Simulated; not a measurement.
# Timings for W18S35: PBE and r²SCAN

The system is a supercell of composition W18S35 with a charge of +1 per cell. A run at the r²SCAN level (53 atoms, 3×3×2 k mesh) took 4.3 min, on 4 threads of an Intel Xeon 6975P-C (Granite Rapids). Every run below took under ten minutes.

Starting cell: 53 atoms, edges of 9.540, 9.540 and 12.500 Å, angles of 90°, 90° and 120°, 18.59 Å³ per atom. Relaxation of the atoms, run with an electronic-structure code. Further output: populations and field gradients. Settings: plane waves to 420 eV with PAW; a 3×3×2 k mesh; spin-polarised. PBE took 6.1 min on 4 threads of an Intel Xeon 6975P-C (Granite Rapids). Result: no gap.

Cell: 53 atoms, edges of 9.540, 9.540 and 12.500 Å, angles of 90°, 90° and 120°, 18.59 Å³ per atom. Its atoms' positions may differ from those above. Single point with forces, stress, populations and field gradients, run with an electronic-structure code. Settings: plane waves to 500 eV with PAW; a 3×3×2 k mesh; spin-polarised. r²SCAN took 4.3 min on 4 threads of an Intel Xeon 6975P-C (Granite Rapids). Result: no gap, largest force 0.259 eV/Å.

The r²SCAN run was launched with `dft run input.yaml --threads 4 --pin off --max-ram 10240MiB --backend cpu --events-out ev --progress --plain --runs-dir out`.

Times are wall-clock times, each measured once on a host shared with other jobs, which makes it rough. The program was a development build of December 2026, and later builds may differ in speed. With spin, its times can include a search for a lower state. Some runs may not have reached the lowest state. The results hold for the settings shown, and need not be converged.
